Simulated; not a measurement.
# What HF and r²SCAN cost for AlSi2NH3Cl

AlSi2NH3Cl has 8 atoms, and is taken here as neutral and with spin multiplicity 1. A run at the r²SCAN-D4/def2-SVP level (101 basis functions) finished in 1.5 s, on 2 threads of an Intel Xeon Platinum 8375C (Ice Lake).

Neighbour distances include: Al–Cl 2.05 Å, Al–Si 2.41 Å, Si–N 1.61 to 1.70 Å, Si–H 1.46 Å. Single points, computed with an electronic-structure code. Each run used 2 threads of an Intel Xeon Platinum 8375C (Ice Lake).

| Method | Basis | Energy (hartree) | HOMO–LUMO gap (eV) | Wall time | Notes |
| --- | --- | --- | --- | --- | --- |
| r²SCAN-D4 | def2-SVP (101 functions) | −1337.59441 | 1.21 | 1.5 s | no search from other starts |
| HF | STO-3G (44 functions) | −1320.26453 | – | 0.20 s |  |

No ratio is drawn from the two times, since the runs differ in settings.

The r²SCAN-D4/def2-SVP run was launched with `dft run input.yaml --threads 2 --pin off --max-ram 4350MiB --events-out events.jsonl --progress --plain --runs-dir runs`.

Times are wall-clock times, each measured once on a shared host, where other jobs can slow it. The program was a development build of December 2026, and later builds may differ in speed. Unless noted, its times include a search for a lower state from other starts. Results belong to these settings; their convergence is not shown here.
